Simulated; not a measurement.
# The cost of calculations on C2H8FGeN

C2H8FGeN (SMILES C[CH2][GeH]([NH2])[F]) has 13 atoms, and is taken here as neutral and with spin multiplicity 1. A run at the CCSD(T)/def2-SVP level (128 basis functions) needed 33 s, on 2 threads of an Arm Neoverse V1.

Neighbour distances include: Ge–F 1.77 Å, Ge–N 1.83 Å, Ge–C 1.96 Å, C–C 1.53 Å. Single points, run with an electronic-structure code. Each one ran with 2 threads of an Arm Neoverse V1.

| Method | Basis | Energy (hartree) | Correlation energy (hartree) | Wall time | Notes |
| --- | --- | --- | --- | --- | --- |
| MP2 | def2-TZVPP (284 functions) | −2310.89548 | −1.08003 | 10 s | 13 frozen orbitals |
| CCSD(T) | def2-SVP (128 functions) | −2310.20951 | −0.94414 | 33 s | 13 frozen orbitals |

No ratio is drawn from the two times, since the runs differ in settings.

Another geometry was used too. Neighbour distances include: Ge–F 1.76 Å, Ge–N 1.81 Å, Ge–C 1.99 Å, C–C 1.52 Å. Single point, computed with an electronic-structure code. Settings: def2-SVP (128 functions); no search from other starts. r²SCAN-D4 took 3.3 s on 2 threads of an Arm Neoverse V1. Result: energy −2312.10807 hartree.

The CCSD(T)/def2-SVP run was launched with `dft run input.yaml --threads 2 --pin off --max-ram 4350MiB --events-out events.jsonl --progress --plain --runs-dir runs`.

Times are wall-clock times, each measured once on a host shared with other jobs, which makes it rough. The times of the program are those of a development build of December 2026. Unless noted, its times include a search for a lower state from other starts. The results hold for the settings shown, and need not be converged.
